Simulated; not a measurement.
Li8Nb8O25: results and run times by method

The system is a supercell of composition Li8Nb8O25 with a charge of +1 per cell. A run at the HSE06 level (41 atoms, 1×1×1 shifted k mesh) took 65 s, on 8 threads of an Intel Xeon 6975P-C (Granite Rapids), building on an earlier run.

Cell: 41 atoms, edges of 5.550, 11.101 and 11.101 Å, angles of 55.7°, 10.63 Å³ per atom. Single points with forces, computed with an electronic-structure code. Settings: a 1×1×1 shifted k mesh; spin-polarised; total moment held. Each one ran with 8 threads of an Intel Xeon 6975P-C (Granite Rapids).

Method  Basis                         Gap (eV)  Largest force (eV/Å)  Net moment (μB)  Wall time  Notes
PBE     PAW (an earlier set), 550 eV  0.91      0.038                 1.00             6.0 s
r²SCAN  PAW (an earlier set), 500 eV  1.34      0.618                 1.00             10 s
HSE06   PAW (an earlier set), 420 eV  2.77      1.750                 1.00             65 s       started from an earlier run; also populations, field gradients and analysis of states

No ratio to PBE is drawn for r²SCAN or HSE06, since the runs differ in settings.

The HSE06 run was launched with:
    dft run input.yaml --threads 8 --pin off --max-ram 18841MiB --backend cpu --events-out ev --progress --plain --runs-dir out

Times are wall-clock times, each measured once on a host shared with other jobs, which makes it rough. The program was a development build of December 2026, and later builds may differ in speed. With spin, its times can include a search for a lower state. Gaps lie between the cell's highest filled and lowest empty level on the k mesh. The 1×1×1 mesh is coarse, and a denser one would cost more. Results belong to these settings; their convergence is not shown here.
